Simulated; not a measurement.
# The cost of calculations on CH6BIn

CH6BIn has 9 atoms, and is taken here as neutral and with spin multiplicity 1. A run at the CCSD(T)/def2-TZVP level (148 basis functions) finished in 39 s, on 2 threads of an Intel Xeon at 2.5 GHz (Skylake/Cascade Lake). Every run below took under a minute.

Neighbour distances include: In–C 2.26 Å, In–B 2.81 Å, B–C 1.52 Å, In–H 1.75 Å. Single points, computed with an electronic-structure code. Each one ran with 2 threads of an Intel Xeon at 2.5 GHz (Skylake/Cascade Lake).

| Method | Basis | Energy (hartree) | Wall time | Notes |
| --- | --- | --- | --- | --- |
| r²SCAN-D4 | def2-SVP (84 functions) | −256.61218 | 2.7 s | no search from other starts; core potential |
| HF | STO-3G (43 functions) | −5748.12278 | 1.1 s |  |

No ratio is drawn from the two times, since the runs differ in settings.

Another geometry was used too. Neighbour distances include: In–C 2.25 Å, In–B 2.71 Å, B–C 1.51 Å, In–H 1.72 to 1.73 Å. Single point, computed with an electronic-structure code. Settings: def2-TZVP (148 functions); core potential. CCSD(T) (6 frozen orbitals) took 39 s on 2 threads of an Intel Xeon at 2.5 GHz (Skylake/Cascade Lake). Result: energy −255.85063 hartree, correlation energy −0.61699 hartree.

The CCSD(T)/def2-TZVP run was launched with `dft run input.yaml --threads 2 --pin off --max-ram 4350MiB --events-out events.jsonl --progress --plain --runs-dir runs`.

Each time is the wall time of a single run on a host shared with other jobs, which makes it rough. The times of the program are those of a development build of December 2026. Unless noted, its times include a search for a lower state from other starts. The results hold for the settings shown, and need not be converged.
